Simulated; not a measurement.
# How long does CCSDT(Q) take for CHClGe?

CHClGe has 4 atoms, and is taken here with a charge of +1 and with spin multiplicity 2. A run at the CCSDT(Q)/cc-pVDZ level (64 basis functions) needed 2.2 min, on 1 thread of an Intel Xeon 6975P-C (Granite Rapids). Every run below took under five minutes.

Neighbour distances: Ge–Cl 2.13 Å, Ge–C 1.74 Å, C–H 1.09 Å. Single points, computed with an electronic-structure code. Settings: cc-pVDZ (64 functions). Each one ran with 1 thread of an Intel Xeon 6975P-C (Granite Rapids).

| Method | Energy (hartree) | Correlation energy (hartree) | Wall time | Notes |
| --- | --- | --- | --- | --- |
| PBE | −2574.90840 | – | 4.8 s | unrestricted |
| revPBE | −2575.21259 | – | 4.2 s | unrestricted |
| r²SCAN | −2575.39271 | – | 13 s | unrestricted; also forces |
| HF | −2572.92055 | – | 3.8 s | unrestricted |
| B3LYP | −2575.51559 | – | 3.7 s | unrestricted |
| CAM-B3LYP | −2575.55682 | – | 5.5 s | unrestricted |
| ωB97M-V | −2575.29915 | – | 16 s | unrestricted; also forces |
| B2PLYP | −2574.84966 | – | 6.5 s | 20 frozen orbitals; unrestricted |
| RPA@PBE | −2573.39112 | −0.54429 | 7.0 s | 20 frozen orbitals; unrestricted |
| SC-NEVPT2(9,9) | −2573.21016 | – | 25 s | frozen core; restricted open-shell |
| CCSD(T) | −2573.25373 | −0.36921 | 37 s | 20 frozen orbitals; restricted open-shell; also forces |
| CCSDT(Q) | −2573.25731 | −0.33675 | 2.2 min | 20 frozen orbitals; unrestricted |

No ratio to PBE is drawn for the higher levels, because of different settings or searches for a lower state. Some correlated runs don't start from the lowest Hartree–Fock determinant. ⟨S²⟩ of the unrestricted determinant reaches 1.52, against 0.75 for a pure spin state. The T1 diagnostic reaches 0.083, so coupled cluster is less dependable here than usual.

The CCSDT(Q) run was launched with `dft run in.yaml --threads 1 --pin off --events-out ev --progress --plain --max-ram 2393MiB`.

Each time is the wall time of a single run on a host shared with other jobs, which makes it rough. The times of the program are those of a development build of December 2026. Unless noted, its times include a search for a lower state from other starts. Results belong to these settings; their convergence is not shown here.
